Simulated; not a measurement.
# What PBE and CCSD(T) cost for Rb2F

Rb2F has 3 atoms, and is taken here with a charge of −1 and with spin multiplicity 1. A run at the CCSD(T)/def2-TZVPD level (106 basis functions) took 12 s, on 4 threads of an Arm Neoverse V2, building on an earlier run. Every run below took under a minute.

Neighbour distances: Rb–Rb 4.35 Å, Rb–F 2.49 Å. Single points, computed with an electronic-structure code. Settings: def2-TZVPD (106 functions); core potential. Each run used 4 threads of an Arm Neoverse V2.

| Method | Energy (hartree) | Correlation energy (hartree) | HOMO–LUMO gap (eV) | Wall time | Notes |
| --- | --- | --- | --- | --- | --- |
| PBE-D4 | −148.07741 | – | 0.29 | 0.95 s | no search from other starts; started from an earlier run |
| r²SCAN-D4 | −148.15298 | – | 0.30 | 2.0 s | no search from other starts; started from an earlier run |
| PBE0-D4 | −148.06879 | – | 0.76 | 2.5 s |  |
| CCSD(T) | −147.62062 | −0.46756 | – | 12 s | 1 frozen orbital; no search from other starts; started from an earlier run |

No ratio to PBE-D4 is drawn for r²SCAN-D4, PBE0-D4 or CCSD(T), because of different settings or a start from an earlier run. The highest filled level lies above zero in at least one run, where the extra charge is then held only by the finite basis.

The CCSD(T) run was launched with `dft run in.yaml --threads 4 --pin off --events-out ev --progress --plain --max-ram 3916MiB`.

Each time is the wall time of a single run on a shared host, where other jobs can slow it. The times of the program are those of a development build of December 2026. Unless noted, its times include a search for a lower state from other starts. The results hold for the settings shown, and need not be converged.
